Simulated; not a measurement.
# How long does CCSD(T) take for Si2OF?

Si2OF has 4 atoms, and is taken here with a charge of −1 and with spin multiplicity 1. A run at the CCSD(T)/def2-TZVPPD level (176 basis functions) finished in 51 s, on 2 threads of an Arm Neoverse V1. Every run below took under a minute.

Neighbour distances: Si–Si 2.25 Å, Si–F 1.64 Å, Si–O 1.54 Å. Single points, computed with an electronic-structure code. Settings: def2-TZVPPD (176 functions). Each one ran with 2 threads of an Arm Neoverse V1.
- PBE-D4: 4.2 s; energy −753.76805 hartree
- r²SCAN-D4: 7.0 s; energy −754.09093 hartree
- B3LYP-D4: 6.0 s; energy −754.26851 hartree
- PBE0-D4: 4.3 s; energy −753.80429 hartree, HOMO–LUMO gap 1.67 eV
- ωB97M-V: 31 s; energy −754.14802 hartree
- CCSD(T) (12 frozen orbitals): 51 s; energy −753.05878 hartree, correlation energy −0.75021 hartree

On like hardware and at like settings, r²SCAN-D4 took about 1.7 times as long as PBE-D4, ωB97M-V about 7.3 times and CCSD(T) about 12 times.

The CCSD(T) run was launched with `dft run in.yaml --threads 2 --pin off --events-out ev --progress --plain --max-ram 4352MiB`.

Times are wall-clock times, each measured once on a host shared with other jobs, which makes it rough. The times of the program are those of a development build of December 2026. Unless noted, its times include a search for a lower state from other starts. Results belong to these settings; their convergence is not shown here.
